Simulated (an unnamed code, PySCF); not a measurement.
# The cost of calculations on C4H9FO2S

C4H9FO2S (SMILES CS(=O)(=O)CCCF) has 17 atoms, and is taken here as neutral and with spin multiplicity 1. A run at the CCSD(T)/def2-SVP level (161 basis functions) finished in 83 s in the unnamed code, on 4 threads of an Arm Neoverse V1.

Neighbour distances include: S–O 1.47 Å, C–S 1.81 to 1.83 Å, C–F 1.39 Å, C–C 1.52 to 1.53 Å. Single points, computed with the unnamed code. Each run used 4 threads of an Arm Neoverse V1.
- MP2 (def2-TZVPP, 385 functions; 12 frozen orbitals): 16 s; energy −805.15956 hartree, correlation energy −1.61066 hartree
- CCSD(T) (def2-SVP, 161 functions; 12 frozen orbitals): 83 s; energy −804.23862 hartree, correlation energy −1.36838 hartree

No cost ratio is given, since the runs differ in settings.

Another geometry was used too. Neighbour distances include: S–O 1.44 Å, C–S 1.82 to 1.83 Å, C–F 1.38 Å, C–C 1.52 Å. NMR calculation, computed with PySCF 2.14.0 (with in-house routines). Settings: 6-311G** (206 functions); density fitting; B3LYP. Result: mean C shielding 131.5 ppm, mean H shielding 29.16 ppm, HOMO–LUMO gap 8.62 eV.

Neighbour distances include: S–O 1.44 Å, C–S 1.82 to 1.83 Å, C–F 1.38 Å, C–C 1.52 Å. Single point, computed with the unnamed code. Settings: def2-SVP (161 functions); no search from other starts. r²SCAN-D4 took 3.3 s on 4 threads of an Arm Neoverse V1. Result: energy −805.58934 hartree.

The CCSD(T)/def2-SVP run was launched with `dft run input.yaml --threads 4 --pin off --max-ram 7830MiB --events-out events.jsonl --progress --plain --runs-dir runs`.

Times are wall-clock times, each measured once on a shared host, where other jobs can slow it. The times of the unnamed code are those of a development build of December 2026. Unless noted, its times include a search for a lower state from other starts. The results hold for the settings shown, and need not be converged.
